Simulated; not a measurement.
# How long does r²SCAN take for CH4Ge2Si?

CH4Ge2Si (SMILES [SiH3][C]1=[Ge]=[GeH]1) has 8 atoms, and is taken here as neutral and with spin multiplicity 1. A run at the r²SCAN-D4/def2-SVP level (116 basis functions) took 2.4 s, on 2 threads of an Intel Xeon Platinum 8259CL (Cascade Lake). Every run below took under ten seconds.

Neighbour distances include: Ge–Ge 2.67 Å, Ge–C 1.82 to 1.99 Å, Si–C 1.86 Å, Ge–H 1.61 Å. Single points, computed with an electronic-structure code. Hardware for each run: 2 threads of an Intel Xeon Platinum 8259CL (Cascade Lake).
- r²SCAN-D4 (def2-SVP, 116 functions; no search from other starts): 2.4 s; energy −4483.23825 hartree, HOMO–LUMO gap 2.97 eV
- HF (STO-3G, 54 functions): 0.81 s; energy −4428.71678 hartree

No ratio is drawn from the two times, since the runs differ in settings.

The r²SCAN-D4/def2-SVP run was launched with `dft run input.yaml --threads 2 --pin off --max-ram 4350MiB --events-out events.jsonl --progress --plain --runs-dir runs`.

Each time is the wall time of a single run on a shared host, where other jobs can slow it. The program was a development build of December 2026, and later builds may differ in speed. Unless noted, its times include a search for a lower state from other starts. The results hold for the settings shown, and need not be converged.
